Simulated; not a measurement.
# C3H7F2Ga: results and run times by method

C3H7F2Ga (SMILES CC[CH2][Ga]([F])[F]) has 13 atoms, and is taken here as neutral and with spin multiplicity 1. A run at the CCSD(T)/def2-SVP level (137 basis functions) needed 60 s, on 2 threads of an Intel Xeon at 2.5 GHz (Skylake/Cascade Lake). Every run below took under five minutes.

Neighbour distances: Ga–F 1.77 to 1.78 Å, Ga–C 1.96 Å, C–C 1.52 Å, C–H 1.10 Å. Single points, computed with an electronic-structure code. Hardware for each run: 2 threads of an Intel Xeon at 2.5 GHz (Skylake/Cascade Lake).

| Method | Basis | Energy (hartree) | Correlation energy (hartree) | HOMO–LUMO gap (eV) | Dipole (D) | Wall time | Notes |
| --- | --- | --- | --- | --- | --- | --- | --- |
| PBE0 | def2-SVPD (200 functions) | −2242.11705 | – | 7.93 | 4.20 | 28 s | also forces |
| MP2 | def2-TZVPP (301 functions) | −2241.29303 | −1.25519 | – | – | 19 s | 14 frozen orbitals |
| CCSD(T) | def2-SVP (137 functions) | −2240.48411 | −1.07780 | – | – | 60 s | 14 frozen orbitals |

No ratio to PBE0/def2-SVPD is drawn for MP2/def2-TZVPP or CCSD(T)/def2-SVP, since the runs differ in settings.

Another geometry was used too. Neighbour distances: Ga–F 1.76 to 1.77 Å, Ga–C 2.06 Å, C–C 1.51 to 1.52 Å, C–H 1.09 to 1.10 Å. Single point, computed with an electronic-structure code. Settings: def2-SVP (137 functions); no search from other starts. r²SCAN-D4 took 7.8 s on 2 threads of an Intel Xeon at 2.5 GHz (Skylake/Cascade Lake). Result: energy −2242.50888 hartree.

The CCSD(T)/def2-SVP run was launched with `dft run input.yaml --threads 2 --pin off --max-ram 4350MiB --events-out events.jsonl --progress --plain --runs-dir runs`.

Times are wall-clock times, each measured once on a host shared with other jobs, which makes it rough. The times of the program are those of a development build of December 2026. Unless noted, its times include a search for a lower state from other starts. Results belong to these settings; their convergence is not shown here.
